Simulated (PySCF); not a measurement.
C3H10O2Si at 2 levels of theory: results, times and hardware

C3H10O2Si (SMILES COC(C)O[SiH3]) has 16 atoms, and is taken here as neutral and with spin multiplicity 1. An NMR calculation at the PBE0/pcSseg-1 level (159 basis functions) finished in 20 s in PySCF, on 1 thread of an Intel Xeon Platinum 8488C (Sapphire Rapids). Every run below took under a minute.

Neighbour distances include: Si–O 1.62 Å, C–O 1.39 to 1.41 Å, C–C 1.52 Å, Si–H 1.45 to 1.47 Å. NMR calculations with field gradients, run with PySCF 2.14.0 (with in-house routines). Settings: density fitting. Each one ran with 1 thread of an Intel Xeon Platinum 8488C (Sapphire Rapids).

Method  Basis                     Mean C shielding (ppm)  Mean H shielding (ppm)  HOMO–LUMO gap (eV)  Wall time
KT2     6-31G (78 functions)      140.6                   29.40                   5.67                17 s
PBE0    pcSseg-1 (159 functions)  125.8                   28.29                   8.19                20 s

No cost ratio is given, since the runs differ in settings.

Times are wall-clock times, each measured once on a shared host, where other jobs can slow it. The results hold for the settings shown, and need not be converged.
